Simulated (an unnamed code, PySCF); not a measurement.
# Timings for C5H7PS: r²SCAN, CCSD(T) and more

C5H7PS (SMILES Cc1pcsc1C) has 14 atoms, and is taken here as neutral and with spin multiplicity 1. A run at the CCSD(T)/def2-SVP level (141 basis functions) took 23 s in the unnamed code, on 4 threads of an Arm Neoverse V1.

Neighbour distances: C–S 1.71 to 1.73 Å, C–P 1.72 to 1.79 Å, C–C 1.38 to 1.51 Å, C–H 1.09 to 1.10 Å. Single points, computed with the unnamed code. Each run used 4 threads of an Arm Neoverse V1.
- MP2 (def2-TZVPP, 337 functions; 15 frozen orbitals): 11 s; energy −932.91057 hartree, correlation energy −1.15592 hartree
- CCSD(T) (def2-SVP, 141 functions; 15 frozen orbitals): 23 s; energy −932.31841 hartree, correlation energy −1.03462 hartree

No cost ratio is given, since the runs differ in settings.

Another geometry was used too. Neighbour distances: C–S 1.71 to 1.73 Å, C–P 1.70 to 1.78 Å, C–C 1.36 to 1.50 Å, C–H 1.08 to 1.09 Å. NMR calculation with field gradients and fields on a grid, computed with PySCF 2.14.0 (with in-house routines). Settings: pcSseg-1 (168 functions); density fitting; PBE0. Result: mean C shielding 83.6 ppm, mean H shielding 28.29 ppm, HOMO–LUMO gap 5.54 eV.

Neighbour distances: C–S 1.71 to 1.73 Å, C–P 1.70 to 1.78 Å, C–C 1.36 to 1.50 Å, C–H 1.08 to 1.09 Å. Single point, run with the unnamed code. Settings: def2-SVP (141 functions); no search from other starts. r²SCAN-D4 took 2.1 s on 4 threads of an Arm Neoverse V1. Result: energy −933.74608 hartree.

The CCSD(T)/def2-SVP run was launched with `dft run input.yaml --threads 4 --pin off --max-ram 7830MiB --events-out events.jsonl --progress --plain --runs-dir runs`.

Times are wall-clock times, each measured once on a shared host, where other jobs can slow it. The times of the unnamed code are those of a development build of December 2026. Unless noted, its times include a search for a lower state from other starts. The results hold for the settings shown, and need not be converged.
